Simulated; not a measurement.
# C2HGeLi at 2 levels of theory: results, times and hardware

C2HGeLi (SMILES [Li][C]#[C][GeH]) has 5 atoms, and is taken here as neutral and with spin multiplicity 3, which need not be its ground state. A run at the r²SCAN-D4/def2-SVP level (74 basis functions) needed 5.1 s, on 1 thread of an Arm Neoverse V1.

Neighbour distances: Ge–C 1.89 Å, C–C 1.23 Å, Li–C 1.85 Å, Ge–H 1.60 Å. Single points, computed with an electronic-structure code. Settings: unrestricted. Hardware for each run: 1 thread of an Arm Neoverse V1.
- r²SCAN-D4 (def2-SVP, 74 functions; no search from other starts): 5.1 s; energy −2160.81367 hartree
- HF (STO-3G, 34 functions): 0.99 s; energy −2134.32082 hartree

No cost ratio is given, since the runs differ in settings. ⟨S²⟩ of the unrestricted determinant reaches 2.33, against 2.00 for a pure spin state.

The r²SCAN-D4/def2-SVP run was launched with `dft run input.yaml --threads 1 --pin off --max-ram 2610MiB --events-out events.jsonl --progress --plain --runs-dir runs`.

Each time is the wall time of a single run on a shared host, where other jobs can slow it. The program was a development build of December 2026, and later builds may differ in speed. Unless noted, its times include a search for a lower state from other starts. The results hold for the settings shown, and need not be converged.
